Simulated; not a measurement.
# Cu2Al at 11 levels of theory: results, times and hardware

Cu2Al has 3 atoms, and is taken here with a charge of +1 and with spin multiplicity 5, which need not be its ground state. A run at the CCSD(T)/def2-TZVPP level (170 basis functions) took 29 s, on 2 threads of an Arm Neoverse V2, building on an earlier run. Every run below took under a minute.

Neighbour distances: Cu–Cu 2.66 Å, Cu–Al 2.42 Å. Single points, computed with an electronic-structure code. Settings: unrestricted; no search from other starts; started from an earlier run. Each one ran with 2 threads of an Arm Neoverse V2.

| Method | Basis | Energy (hartree) | Correlation energy (hartree) | Wall time | Notes |
| --- | --- | --- | --- | --- | --- |
| PBE-D4 | def2-TZVP (127 functions) | −3522.48287 | – | 4.3 s |  |
| revPBE-D4 | def2-TZVP (127 functions) | −3522.86296 | – | 4.1 s |  |
| B97M-V | def2-TZVP (127 functions) | −3522.35005 | – | 46 s |  |
| r²SCAN-D4 | def2-TZVP (127 functions) | −3523.04507 | – | 11 s |  |
| HF | def2-TZVP (127 functions) | −3519.45368 | – | 2.3 s |  |
| HSE06-D4 | def2-TZVP (127 functions) | −3522.47219 | – | 8.0 s |  |
| r²SCAN0-D4 | def2-TZVP (127 functions) | −3522.92215 | – | 31 s |  |
| r²SCANh-D4 | def2-TZVP (127 functions) | −3522.99427 | – | 12 s |  |
| MP2 | def2-TZVP (127 functions) | −3520.29137 | −0.83769 | 2.7 s | 23 frozen orbitals |
| RPA@PBE | def2-TZVP (127 functions) | −3520.48635 | −1.17840 | 5.5 s | 23 frozen orbitals |
| CCSD(T) | def2-TZVPP (170 functions) | −3520.38066 | −0.92539 | 29 s | 23 frozen orbitals |

No ratio to PBE-D4/def2-TZVP is drawn for the higher levels, because of different settings or a start from an earlier run. The T1 diagnostic reaches 0.065, so coupled cluster is less dependable here than usual.

The CCSD(T)/def2-TZVPP run was launched with `dft run in.yaml --threads 2 --pin off --events-out ev --progress --plain --max-ram 4352MiB`.

Times are wall-clock times, each measured once on a shared host, where other jobs can slow it. The times of the program are those of a development build of December 2026. Results belong to these settings; their convergence is not shown here.
